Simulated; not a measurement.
# Timings for YAl3: PBE and r²SCAN

The system is a crystal of composition YAl3. A relaxation of cell and atoms at the r²SCAN level (4 atoms, 12×12×12 k mesh) took 49 s, on 1 thread of an Arm Neoverse V2.

Starting cell: 4 atoms, space group Pm-3m, edges of 4.240 Å, angles of 90°, 19.06 Å³ per atom. Relaxations of cell and atoms, computed with an electronic-structure code. Settings: a 12×12×12 k mesh; no spin polarisation.

| Method | Basis | Relaxed volume (Å³/atom) | Gap (eV) | Wall time | Hardware |
| --- | --- | --- | --- | --- | --- |
| PBE | PAW, 420 eV | 19.33 | none | 23 s | 1 thread, Arm Neoverse V1 |
| r²SCAN | PAW, 500 eV | 19.11 | none | 49 s | 1 thread, Arm Neoverse V2 |

No ratio is drawn from the two times, since the runs differ in hardware and settings.

The r²SCAN run was launched with `dft run input.yaml --threads 1 --pin off --max-ram 3072MiB --backend cpu --events-out ev --progress --plain --runs-dir out`.

Times are wall-clock times, each measured once on a host shared with other jobs, which makes it rough. The times of the program are those of a development build of December 2026. The results hold for the settings shown, and need not be converged.
